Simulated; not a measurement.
The cost of calculations on C5H8SSi

C5H8SSi (SMILES C#C[SiH]1CCCS1) has 15 atoms, and is taken here as neutral and with spin multiplicity 1. A run at the CCSD(T)/def2-SVP level (146 basis functions) took 19 s, on 4 threads of an Arm Neoverse V2. Every run below took under a minute.

Neighbour distances include: Si–S 2.16 Å, C–S 1.86 Å, Si–C 1.84 to 1.89 Å, C–C 1.22 to 1.54 Å. Single points, run with an electronic-structure code. Each one ran with 4 threads of an Arm Neoverse V2.

Method   Basis                       Energy (hartree)  Correlation energy (hartree)  Wall time  Notes
MP2      def2-TZVPP (351 functions)  −881.64463        −1.10388                      7.8 s      15 frozen orbitals
CCSD(T)  def2-SVP (146 functions)    −881.07945        −0.99610                      19 s       15 frozen orbitals

No cost ratio is given, since the runs differ in settings.

Another geometry was used too. Neighbour distances include: Si–S 2.15 Å, C–S 1.83 Å, Si–C 1.85 to 1.91 Å, C–C 1.20 to 1.53 Å. Single point, run with an electronic-structure code. Settings: def2-SVP (146 functions); no search from other starts. r²SCAN-D4 took 1.6 s on 4 threads of an Arm Neoverse V2. Result: energy −882.47602 hartree.

The CCSD(T)/def2-SVP run was launched with:
    dft run input.yaml --threads 4 --pin off --max-ram 7830MiB --events-out events.jsonl --progress --plain --runs-dir runs

Times are wall-clock times, each measured once on a shared host, where other jobs can slow it. The times of the program are those of a development build of December 2026. Unless noted, its times include a search for a lower state from other starts. The results hold for the settings shown, and need not be converged.
